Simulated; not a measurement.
# C2H7MgN: results and run times by method

C2H7MgN (SMILES C[N](C)[MgH]) has 11 atoms, and is taken here as neutral and with spin multiplicity 1. A run at the CCSD(T)/def2-TZVPP level (223 basis functions) took 57 s, on 4 threads of an Intel Xeon Platinum 8488C (Sapphire Rapids). Every run below took under a minute.

Neighbour distances: Mg–N 1.90 Å, C–N 1.44 Å, Mg–H 1.70 Å, C–H 1.10 Å. Single points, run with an electronic-structure code. Each one ran with 4 threads of an Intel Xeon Platinum 8488C (Sapphire Rapids).

| Method | Basis | Energy (hartree) | Correlation energy (hartree) | HOMO–LUMO gap (eV) | Dipole (D) | Wall time | Notes |
| --- | --- | --- | --- | --- | --- | --- | --- |
| LDA | def2-TZVPP (223 functions) | −333.11201 | – | 2.95 | – | 1.1 s |  |
| revPBE-D4 | def2-TZVPP (223 functions) | −335.21902 | – | 3.06 | – | 1.6 s |  |
| B97M-V | def2-TZVPP (223 functions) | −335.23652 | – | 3.30 | – | 4.8 s |  |
| r²SCAN-D4 | def2-TZVPP (223 functions) | −335.17319 | – | 3.63 | 0.27 | 2.8 s | also forces |
| HSE06-D4 | def2-TZVPP (223 functions) | −335.00185 | – | 4.17 | – | 2.1 s |  |
| LC-ωPBE | def2-TZVPP (223 functions) | −335.12765 | – | 9.45 | – | 1.5 s |  |
| PBE0-D4 | def2-TZVPP (223 functions) | −335.01604 | – | 4.93 | – | 2.0 s |  |
| B2PLYP | def2-TZVPP (223 functions) | −335.09515 | – | – | – | 3.6 s | 4 frozen orbitals |
| MP2 | def2-QZVPP (444 functions) | −334.76506 | −0.85578 | – | – | 14 s | 4 frozen orbitals |
| RPA@PBE | def2-TZVPP (223 functions) | −335.13511 | −1.28086 | – | – | 4.0 s | 4 frozen orbitals |
| CCSD(T) | def2-TZVPP (223 functions) | −334.73984 | −0.84639 | – | – | 57 s | 4 frozen orbitals |

At the same numerical settings on the same kind of machine, B2PLYP/def2-TZVPP took about 3.1 times as long as LDA/def2-TZVPP, RPA@PBE/def2-TZVPP about 3.5 times and CCSD(T)/def2-TZVPP about 50 times. No ratio to LDA/def2-TZVPP is drawn for r²SCAN-D4/def2-TZVPP or MP2/def2-QZVPP, since the runs differ in settings.

The CCSD(T)/def2-TZVPP run was launched with `dft run in.yaml --threads 4 --pin off --events-out ev --progress --plain --max-ram 10444MiB`.

Each time is the wall time of a single run on a host shared with other jobs, which makes it rough. The program was a development build of December 2026, and later builds may differ in speed. Unless noted, its times include a search for a lower state from other starts. Results belong to these settings; their convergence is not shown here.
